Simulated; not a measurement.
# C6H4BCl at 2 levels of theory: results, times and hardware

C6H4BCl (SMILES C#CC1=CBC(Cl)=C1) has 12 atoms, and is taken here as neutral and with spin multiplicity 1. A run at the r²SCAN-D4/def2-SVP level (136 basis functions) needed 1.8 s, on 2 threads of an Intel Xeon 6975P-C (Granite Rapids).

Neighbour distances include: C–Cl 1.72 Å, C–C 1.20 to 1.49 Å, B–C 1.55 to 1.59 Å, C–H 1.05 to 1.08 Å. Single points, run with an electronic-structure code. Hardware for each run: 2 threads of an Intel Xeon 6975P-C (Granite Rapids).
- r²SCAN-D4 (def2-SVP, 136 functions; no search from other starts): 1.8 s; energy −715.44503 hartree, HOMO–LUMO gap 1.50 eV
- HF (STO-3G, 48 functions): 0.20 s; energy −705.55109 hartree

No cost ratio is given, since the runs differ in settings.

The r²SCAN-D4/def2-SVP run was launched with `dft run input.yaml --threads 2 --pin off --max-ram 5220MiB --events-out events.jsonl --progress --plain --runs-dir runs`.

Times are wall-clock times, each measured once on a host shared with other jobs, which makes it rough. The times of the program are those of a development build of December 2026. Unless noted, its times include a search for a lower state from other starts. Results belong to these settings; their convergence is not shown here.
